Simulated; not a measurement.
# How long does CCSD(T) take for Si3NH9S?

Si3NH9S (SMILES N[Si]([SiH3])([SiH3])S) has 14 atoms, and is taken here as neutral and with spin multiplicity 1. A run at the CCSD(T)/def2-SVP level (131 basis functions) needed 42 s, on 2 threads of an Intel Xeon at 2.5 GHz (Skylake/Cascade Lake).

Neighbour distances include: Si–S 2.17 Å, Si–Si 2.35 to 2.36 Å, Si–N 1.74 Å, S–H 1.35 Å. Single points, run with an electronic-structure code. Hardware for each run: 2 threads of an Intel Xeon at 2.5 GHz (Skylake/Cascade Lake).
- MP2 (def2-TZVPP, 325 functions; 21 frozen orbitals): 40 s; energy −1324.91383 hartree, correlation energy −0.77195 hartree
- CCSD(T) (def2-SVP, 131 functions; 21 frozen orbitals): 42 s; energy −1324.32937 hartree, correlation energy −0.70669 hartree

No ratio is drawn from the two times, since the runs differ in settings.

Another geometry was used too. Neighbour distances include: Si–S 2.20 Å, Si–Si 2.33 Å, Si–N 1.74 Å, S–H 1.32 Å. Single point, run with an electronic-structure code. Settings: def2-SVP (131 functions); no search from other starts. r²SCAN-D4 took 8.1 s on 2 threads of an Intel Xeon at 2.5 GHz (Skylake/Cascade Lake). Result: energy −1326.29718 hartree, HOMO–LUMO gap 4.73 eV.

The CCSD(T)/def2-SVP run was launched with `dft run input.yaml --threads 2 --pin off --max-ram 5220MiB --events-out events.jsonl --progress --plain --runs-dir runs`.

Times are wall-clock times, each measured once on a host shared with other jobs, which makes it rough. The program was a development build of December 2026, and later builds may differ in speed. Unless noted, its times include a search for a lower state from other starts. Results belong to these settings; their convergence is not shown here.
